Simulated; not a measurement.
# Timings for Sb5: PBE, CCSD(T) and more

Sb5 has 5 atoms, and is taken here with a charge of +1 and with spin multiplicity 1. A run at the CCSD(T)/def2-SVP level (130 basis functions) took 79 s, on 4 threads of an AMD EPYC 7R43 (Zen 3), building on an earlier run.

Neighbour distances: Sb–Sb 2.58 to 2.97 Å. Single points, run with an electronic-structure code. Settings: no search from other starts; core potential; started from an earlier run. Each one ran with 4 threads of an AMD EPYC 7R43 (Zen 3).

| Method | Basis | Energy (hartree) | Correlation energy (hartree) | HOMO–LUMO gap (eV) | Wall time | Notes |
| --- | --- | --- | --- | --- | --- | --- |
| PBE-D4 | def2-TZVP (250 functions) | −1201.18527 | – | 1.40 | 8.5 s | also forces |
| r²SCAN-D4 | def2-TZVP (250 functions) | −1201.63992 | – | 1.58 | 13 s |  |
| HF | def2-TZVP (250 functions) | −1196.17450 | – | 6.53 | 19 s |  |
| BHLYP-D4 | def2-TZVP (250 functions) | −1200.84541 | – | 3.93 | 21 s |  |
| LC-ωPBE | def2-TZVP (250 functions) | −1201.23704 | – | 6.36 | 11 s |  |
| PBE0-D4 | def2-TZVP (250 functions) | −1201.21358 | – | 2.69 | 16 s |  |
| MP2 | def2-TZVP (250 functions) | −1197.90051 | −1.72599 | – | 28 s | 20 frozen orbitals |
| CCSD(T) | def2-SVP (130 functions) | −1196.75932 | −0.62405 | – | 79 s | 20 frozen orbitals |

No ratio to PBE-D4/def2-TZVP is drawn for the higher levels, since the runs differ in settings.

The CCSD(T)/def2-SVP run was launched with `dft run in.yaml --threads 4 --pin off --events-out ev --progress --plain --max-ram 4787MiB`.

Times are wall-clock times, each measured once on a shared host, where other jobs can slow it. The program was a development build of December 2026, and later builds may differ in speed. Results belong to these settings; their convergence is not shown here.
